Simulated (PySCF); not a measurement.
# HfSiH3OF3: results and run times by method

HfSiH3OF3 has 9 atoms, and is taken here as neutral and with spin multiplicity 1. A run at the CCSD(T)/def2-SVP level (121 basis functions) needed 5.1 min in PySCF, on 2 threads of an Arm Neoverse V2.

Neighbour distances include: Hf–Si 3.57 Å, Hf–F 1.90 Å, Hf–O 1.92 Å, Si–O 1.64 Å. Single points, run with PySCF 2.14.0. Settings: density fitting; core potential. Each run used 2 threads of an Arm Neoverse V2.

| Method | Basis | Energy (hartree) | Correlation energy (hartree) | HOMO–LUMO gap (eV) | Dipole (D) | Wall time | Notes |
| --- | --- | --- | --- | --- | --- | --- | --- |
| PBE-D4 | def2-TZVPP (264 functions) | −714.14133 | – | 6.37 | 1.46 | 27 s |  |
| SVWN5 | def2-TZVPP (264 functions) | −710.92185 | – | 6.21 | 1.61 | 22 s |  |
| r²SCAN-D4 | def2-TZVPP (264 functions) | −714.47645 | – | 7.22 | 1.47 | 61 s |  |
| B3LYP-D4 | def2-TZVPP (264 functions) | −714.68708 | – | 8.04 | 1.57 | 25 s |  |
| PBE0-D4 | def2-TZVPP (264 functions) | −714.12997 | – | 8.55 | 1.56 | 29 s |  |
| ωB97M-V | def2-TZVPP (264 functions) | −714.43908 | – | 12.08 | 1.48 | 98 s |  |
| B2PLYP | def2-TZVPP (264 functions) | −714.21298 | – | – | – | 29 s | 9 frozen orbitals |
| MP2 | def2-TZVPP (264 functions) | −713.34427 | −1.42791 | – | – | 10 s | 9 frozen orbitals |
| CCSD(T) | def2-SVP (121 functions) | −712.42165 | −1.10939 | – | – | 5.1 min | 9 frozen orbitals |

With matching settings and hardware, PBE0-D4/def2-TZVPP took about 1.1 times as long as PBE-D4/def2-TZVPP, B2PLYP/def2-TZVPP about 1.1 times and MP2/def2-TZVPP about 0.38 times. A ratio under one can come from fewer iterations or a quieter host. No ratio to PBE-D4/def2-TZVPP is drawn for ωB97M-V/def2-TZVPP or CCSD(T)/def2-SVP, because of different settings or possibly different loads on the hosts.

The CCSD(T)/def2-SVP run was launched with `python input.py`.

Times are wall-clock times, each measured once on a host shared with other jobs, which makes it rough. Results belong to these settings; their convergence is not shown here.
